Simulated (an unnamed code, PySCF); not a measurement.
# Timings for C5H9F3: r²SCAN, BHandHLYP and more

C5H9F3 (SMILES CC(C)(CF)C(F)F) has 17 atoms, and is taken here as neutral and with spin multiplicity 1.

Neighbour distances: C–F 1.36 to 1.37 Å, C–C 1.53 to 1.54 Å, C–H 1.09 to 1.10 Å. Single points, computed with the unnamed code. Each run used 4 threads of an Arm Neoverse V1.

| Method | Basis | Energy (hartree) | Wall time | Notes |
| --- | --- | --- | --- | --- |
| r²SCAN-D4 | def2-SVP (157 functions) | −494.86345 | 2.4 s | no search from other starts |
| HF | STO-3G (49 functions) | −486.39872 | 0.24 s |  |

No cost ratio is given, since the runs differ in settings.

Another geometry was used too. Neighbour distances: C–F 1.35 to 1.37 Å, C–C 1.53 to 1.54 Å, C–H 1.09 to 1.10 Å. TDDFT calculation with polarisability, computed with PySCF 2.14.0 (with in-house routines). Settings: def2-SVPD (241 functions); density fitting; BHandHLYP (3 singlets and 5 triplets; Tamm–Dancoff). Result: lowest singlet excitation 9.65 eV, HOMO–LUMO gap 11.89 eV.

The r²SCAN-D4/def2-SVP run was launched with `dft run input.yaml --threads 4 --pin off --max-ram 7830MiB --events-out events.jsonl --progress --plain --runs-dir runs`.

Times are wall-clock times, each measured once on a shared host, where other jobs can slow it. The unnamed code was a development build of December 2026, and later builds may differ in speed. Unless noted, its times include a search for a lower state from other starts. The results hold for the settings shown, and need not be converged.
